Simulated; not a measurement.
# Timings for SiH4OF: PBE, CCSD(T) and more

SiH4OF has 7 atoms, and is taken here with a charge of −1 and with spin multiplicity 1. A run at the CCSD(T)/def2-TZVPPD level (196 basis functions) needed 34 s, on 2 threads of an Intel Xeon Platinum 8375C (Ice Lake). Every run below took under a minute.

Neighbour distances: Si–F 1.75 Å, Si–O 1.79 Å, Si–H 1.51 to 1.52 Å, O–H 0.96 Å. Single points, run with an electronic-structure code. Hardware for each run: 2 threads of an Intel Xeon Platinum 8375C (Ice Lake).

| Method | Basis | Energy (hartree) | Correlation energy (hartree) | HOMO–LUMO gap (eV) | Wall time | Notes |
| --- | --- | --- | --- | --- | --- | --- |
| BLYP-D4 | def2-TZVPPD (196 functions) | −467.14696 | – | – | 1.6 s |  |
| PBE-D4 | def2-TZVPPD (196 functions) | −466.83718 | – | – | 1.6 s |  |
| B97M-V | def2-TZVPPD (196 functions) | −467.03029 | – | – | 4.6 s |  |
| r²SCAN-D4 | def2-TZVPPD (196 functions) | −467.05895 | – | – | 2.6 s |  |
| HF | STO-3G (23 functions) | −459.60316 | – | – | 0.10 s |  |
| B3LYP-D4 | def2-TZVPPD (196 functions) | −467.20187 | – | – | 2.1 s |  |
| HSE06-D4 | def2-TZVPPD (196 functions) | −466.84877 | – | – | 2.3 s |  |
| PBE0-D4 | def2-TZVPPD (196 functions) | −466.86373 | – | 6.28 | 2.0 s |  |
| B2PLYP | def2-TZVPPD (196 functions) | −466.94381 | – | – | 3.7 s | 7 frozen orbitals |
| MP2 | def2-QZVPPD (340 functions) | −466.47426 | −0.72502 | – | 10 s | 7 frozen orbitals |
| CCSD(T) | def2-TZVPPD (196 functions) | −466.44659 | −0.71401 | – | 34 s | 7 frozen orbitals |

At the same numerical settings on the same kind of machine, PBE0-D4/def2-TZVPPD took about 1.2 times as long as PBE-D4/def2-TZVPPD, B2PLYP/def2-TZVPPD about 2.3 times and CCSD(T)/def2-TZVPPD about 21 times. No ratio to PBE-D4/def2-TZVPPD is drawn for MP2/def2-QZVPPD, since the runs differ in settings.

The CCSD(T)/def2-TZVPPD run was launched with `dft run in.yaml --threads 2 --pin off --events-out ev --progress --plain --max-ram 5222MiB`.

Each time is the wall time of a single run on a host shared with other jobs, which makes it rough. The program was a development build of December 2026, and later builds may differ in speed. Unless noted, its times include a search for a lower state from other starts. The results hold for the settings shown, and need not be converged.
